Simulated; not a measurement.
CH3LiN: results and run times by method

CH3LiN has 6 atoms, and is taken here with a charge of −1 and with spin multiplicity 1. A run at the r²SCAN-D4/def2-SVPD level (76 basis functions) took 2.8 s, on 1 thread of an Intel Xeon at 2.5 GHz (Skylake/Cascade Lake). Every run below took under ten seconds.

Neighbour distances: C–N 1.17 Å, Li–C 2.01 Å, Li–H 1.49 Å. No bond of normal length joins CHLiN, H and H, which come within 0.82 Å. Single points, computed with an electronic-structure code. Each run used 1 thread of an Intel Xeon at 2.5 GHz (Skylake/Cascade Lake).

Method     Basis                     Energy (hartree)  Wall time  Notes
r²SCAN-D4  def2-SVPD (76 functions)  −102.01942        2.8 s      no search from other starts
HF         STO-3G (18 functions)     −100.08404        0.30 s

No cost ratio is given, since the runs differ in settings.

The r²SCAN-D4/def2-SVPD run was launched with:
    dft run input.yaml --threads 1 --pin off --max-ram 2610MiB --events-out events.jsonl --progress --plain --runs-dir runs

Each time is the wall time of a single run on a host shared with other jobs, which makes it rough. The program was a development build of December 2026, and later builds may differ in speed. Unless noted, its times include a search for a lower state from other starts. Results belong to these settings; their convergence is not shown here.
